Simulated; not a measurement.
LiBH4S: results and run times by method

LiBH4S has 7 atoms, and is taken here as neutral and with spin multiplicity 1. A run at the r²SCAN-D4/def2-SVP level (61 basis functions) finished in 1.7 s, on 1 thread of an Arm Neoverse V1.

Neighbour distances include: B–S 1.59 Å, Li–S 2.39 Å, Li–B 2.57 Å, B–H 1.14 Å. No bond of normal length joins LiBH2S, H and H, which come within 0.81 Å. Single points, computed with an electronic-structure code. Each one ran with 1 thread of an Arm Neoverse V1.

Method     Basis                    Energy (hartree)  Wall time  Notes
r²SCAN-D4  def2-SVP (61 functions)  −432.68665        1.7 s      no search from other starts
HF         STO-3G (23 functions)    −427.15414        0.10 s

No cost ratio is given, since the runs differ in settings.

The r²SCAN-D4/def2-SVP run was launched with:
    dft run input.yaml --threads 1 --pin off --max-ram 2610MiB --events-out events.jsonl --progress --plain --runs-dir runs

Each time is the wall time of a single run on a host shared with other jobs, which makes it rough. The times of the program are those of a development build of December 2026. Unless noted, its times include a search for a lower state from other starts. Results belong to these settings; their convergence is not shown here.
